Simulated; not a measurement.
How long does r²SCAN take for C6H4BrF?

C6H4BrF (SMILES C=C1C=CC(Br)=C1F) has 12 atoms, and is taken here as neutral and with spin multiplicity 1. A run at the r²SCAN-D4/def2-SVP level (150 basis functions) took 2.4 s, on 4 threads of an Arm Neoverse V1.

Neighbour distances: C–Br 1.88 Å, C–F 1.34 Å, C–C 1.34 to 1.46 Å, C–H 1.07 to 1.08 Å. Single points, run with an electronic-structure code. Each run used 4 threads of an Arm Neoverse V1.

Method     Basis                     Energy (hartree)  Wall time  Notes
r²SCAN-D4  def2-SVP (150 functions)  −2904.23745       2.4 s      no search from other starts
HF         STO-3G (57 functions)     −2869.37641       0.28 s

No ratio is drawn from the two times, since the runs differ in settings.

The r²SCAN-D4/def2-SVP run was launched with:
    dft run input.yaml --threads 4 --pin off --max-ram 7830MiB --events-out events.jsonl --progress --plain --runs-dir runs

Times are wall-clock times, each measured once on a shared host, where other jobs can slow it. The times of the program are those of a development build of December 2026. Unless noted, its times include a search for a lower state from other starts. Results belong to these settings; their convergence is not shown here.
